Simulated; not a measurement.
Timings for Y2Au: PBE and r²SCAN

The system is a crystal of composition Y2Au. A relaxation of cell and atoms at the r²SCAN level (3 atoms, 6×6×6 k mesh) took 97 s, on 1 thread of a virtual AMD Turin (Zen 5).

Starting cell: 3 atoms, space group I4/mmm, edges of 5.623 Å, angles of 138.6°, 138.6° and 59.9°, 25.61 Å³ per atom. Relaxations of cell and atoms, computed with an electronic-structure code. Settings: a 6×6×6 k mesh; no spin polarisation.

Method  Basis        Relaxed volume (Å³/atom)  Gap (eV)  Wall time  Hardware
PBE     PAW, 420 eV  27.17                     none      23 s       1 thread, Intel Xeon 6975P-C (Granite Rapids)
r²SCAN  PAW, 500 eV  27.08                     none      97 s       1 thread, virtual AMD Turin (Zen 5)

No ratio is drawn from the two times, since the runs differ in hardware and settings.

The r²SCAN run was launched with:
    dft run input.yaml --threads 1 --pin off --max-ram 3072MiB --backend cpu --events-out ev --progress --plain --runs-dir out

Each time is the wall time of a single run on a shared host, where other jobs can slow it. The program was a development build of December 2026, and later builds may differ in speed. Results belong to these settings; their convergence is not shown here.
